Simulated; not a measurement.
# What PBEsol and HSE06 cost for B32As32O

The system is a supercell of composition B32As32O with a charge of −2 per cell. A run at the HSE06 level (65 atoms, 1×1×1 shifted k mesh) finished in 24 s, on one NVIDIA GB300 GPU and 8 threads of an Arm Neoverse V2.

Cell: 65 atoms, edges of 9.536 Å, angles of 90°, 13.34 Å³ per atom. Single point with forces, populations and analysis of states, computed with an electronic-structure code. Settings: plane waves to 420 eV with PAW; a 1×1×1 shifted k mesh; no spin polarisation; symmetry off. HSE06 took 24 s on one NVIDIA GB300 GPU and 8 threads of an Arm Neoverse V2. Result: gap 2.14 eV, largest force 0.293 eV/Å.

Starting cell: 65 atoms, edges of 9.536 Å, angles of 90°, 13.34 Å³ per atom. Its atoms' positions may differ from those above. Relaxation of the atoms, run with an electronic-structure code. Further output: populations. Settings: plane waves to 420 eV with PAW; a 1×1×1 shifted k mesh; no spin polarisation; symmetry off. PBEsol took 5.2 s on one NVIDIA GB300 GPU and 8 threads of an Arm Neoverse V2. Result: gap 1.28 eV.

The HSE06 run was launched with `dft run in.yaml --threads 8 --pin off --max-ram 118750MiB --runs-dir r --events-out ev --progress --plain --backend cuda --devices 0,`.

Times are wall-clock times, each measured once on a shared host, where other jobs can slow it. Other jobs may have used the GPU too. The program was a development build of December 2026, and later builds may differ in speed. Gaps lie between the cell's highest filled and lowest empty level on the k mesh. Results belong to these settings; their convergence is not shown here.
